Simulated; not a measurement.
# The cost of calculations on CuAlGeH3F

CuAlGeH3F has 7 atoms, and is taken here as neutral and with spin multiplicity 1. A run at the CCSD(T)/def2-SVP level (110 basis functions) took 18 s, on 2 threads of an Intel Xeon Platinum 8488C (Sapphire Rapids). Every run below took under a minute.

Neighbour distances include: Cu–Ge 2.38 Å, Al–Ge 2.40 Å, Cu–Al 2.65 Å, Al–F 1.68 Å. Single points, computed with an electronic-structure code. Hardware for each run: 2 threads of an Intel Xeon Platinum 8488C (Sapphire Rapids).

| Method | Basis | Energy (hartree) | Correlation energy (hartree) | HOMO–LUMO gap (eV) | Dipole (D) | Wall time | Notes |
| --- | --- | --- | --- | --- | --- | --- | --- |
| PBE0 | def2-TZVPD (212 functions) | −4061.02270 | – | 4.18 | 2.97 | 11 s | also forces |
| MP2 | def2-TZVPP (227 functions) | −4058.98811 | −1.46700 | – | – | 8.7 s | 20 frozen orbitals |
| CCSD(T) | def2-SVP (110 functions) | −4057.70239 | −0.88969 | – | – | 18 s | 20 frozen orbitals |

No ratio to PBE0/def2-TZVPD is drawn for MP2/def2-TZVPP or CCSD(T)/def2-SVP, since the runs differ in settings.

The CCSD(T)/def2-SVP run was launched with `dft run input.yaml --threads 2 --pin off --max-ram 4350MiB --events-out events.jsonl --progress --plain --runs-dir runs`.

Times are wall-clock times, each measured once on a host shared with other jobs, which makes it rough. The times of the program are those of a development build of December 2026. Unless noted, its times include a search for a lower state from other starts. Results belong to these settings; their convergence is not shown here.
